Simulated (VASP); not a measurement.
# Timings for Hf4Si8: PBE and r²SCAN

The system is a slab of composition Hf4Si8. A run at the r²SCAN level (12 atoms, 10×10×1 k mesh) needed 60 min in VASP, with 1 MPI rank on a virtual AMD Turin.

Cell: 12 atoms, edges of 3.660, 3.683 and 28.008 Å, angles of 90°. Single points with forces and stress, run with VASP 6.6.1. Settings: a 10×10×1 k mesh; no spin polarisation.

| Method | Basis | Gap (eV) | Largest force (eV/Å) | Wall time | Hardware | Notes |
| --- | --- | --- | --- | --- | --- | --- |
| PBE | PAW (Hf_pv, Si), 400 eV | none | 0.541 | 17 min | 1 MPI rank, Intel Xeon Platinum 8259CL (Cascade Lake) | also fields on a grid |
| r²SCAN | PAW (Hf_pv, Si), 440 eV | none | 0.621 | 60 min | 1 MPI rank, virtual AMD Turin |  |

No cost ratio is given, since the runs differ in hardware and settings. The forces show that the atoms are well away from equilibrium. The time of r²SCAN includes a first step with PBE, which took 21 min. A busy host probably lengthened the run of r²SCAN.

Each step of the r²SCAN run was launched with `mpirun -np 1 vasp_std > vasp.out`.

Times are wall-clock times, each measured once on a shared host, where other jobs can slow it. The results hold for the settings shown, and need not be converged.
